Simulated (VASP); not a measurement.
# The cost of calculations on Fe3CoAl4

The system is a crystal of composition Fe3CoAl4. A run at the r²SCAN level (8 atoms, 14×14×4 k mesh) finished in 94 min in VASP, with 1 MPI rank on an AMD EPYC (Zen 5).

Cell: 8 atoms, space group P4/mmm, edges of 2.867, 2.867 and 11.485 Å, angles of 90°, 11.80 Å³ per atom. Single points with forces, stress and populations, computed with VASP 6.6.1. Settings: a 14×14×4 k mesh; spin-polarised.

| Method | Basis | Gap (eV) | Pressure (GPa) | Largest force (eV/Å) | Net moment (μB) | Wall time | Hardware | Notes |
| --- | --- | --- | --- | --- | --- | --- | --- | --- |
| PBE | PAW (Al, Co, Fe), 600 eV | none | 0.0 | 0.005 | 1.82 | 16 min | 1 MPI rank, Intel Xeon (Emerald Rapids) |  |
| r²SCAN | PAW (Al, Co, Fe), 660 eV | none | −4.6 | 0.211 | 2.12 | 94 min | 1 MPI rank, AMD EPYC (Zen 5) | also fields on a grid |

No cost ratio is given, since the runs differ in hardware and settings. The time of r²SCAN includes a first step with PBE, which took 15 min.

Each step of the r²SCAN run was launched with `mpirun -np 1 vasp_std > vasp.out`.

Each time is the wall time of a single run on a shared host, where other jobs can slow it. The results hold for the settings shown, and need not be converged.
